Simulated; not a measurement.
# How long does B3LYP take for C22H14S?

C22H14S has 37 atoms, and is taken here with a charge of +1 and with spin multiplicity 2. A run at the B3LYP-D4/def2-TZVP level (803 basis functions) took 19 s, on one NVIDIA H100 GPU and 2 threads of an AMD EPYC 7R13 (Zen 3), building on an earlier run.

Neighbour distances: C–S 1.77 Å, C–C 1.22 to 1.43 Å, S–H 1.35 Å, C–H 1.09 Å. Single points, run with an electronic-structure code. Settings: def2-TZVP (803 functions); unrestricted; no search from other starts; density fitting. Each run used one NVIDIA H100 GPU and 2 threads of an AMD EPYC 7R13 (Zen 3).
- PBE-D4 (started from an earlier run): 22 s; energy −1243.70388 hartree
- B3LYP-D4 (started from an earlier run): 19 s; energy −1245.00263 hartree
- PBE0-D4: 36 s; energy −1243.77369 hartree

No ratio to PBE-D4 is drawn for B3LYP-D4 or PBE0-D4, because of different settings or a start from an earlier run. A busy host probably lengthened the runs of PBE-D4 and B3LYP-D4.

The starting geometry is the same as above. Geometry optimisation, computed with an electronic-structure code. Settings: def2-SVP (396 functions); unrestricted; no search from other starts. r²SCAN-D4 took 3.3 min on one NVIDIA H100 GPU and 2 threads of an AMD EPYC 7R13 (Zen 3). Result: energy −1243.37992 hartree.

The B3LYP-D4/def2-TZVP run was launched with `dft run in.yaml --threads 2 --pin off --events-out ev --progress --plain --max-ram 32768MiB --backend cuda --devices 0, --max-vram 18GiB`.

Times are wall-clock times, each measured once on a shared host, where other jobs can slow it. Other jobs may have used the GPU too. The times of the program are those of a development build of December 2026. The results hold for the settings shown, and need not be converged.
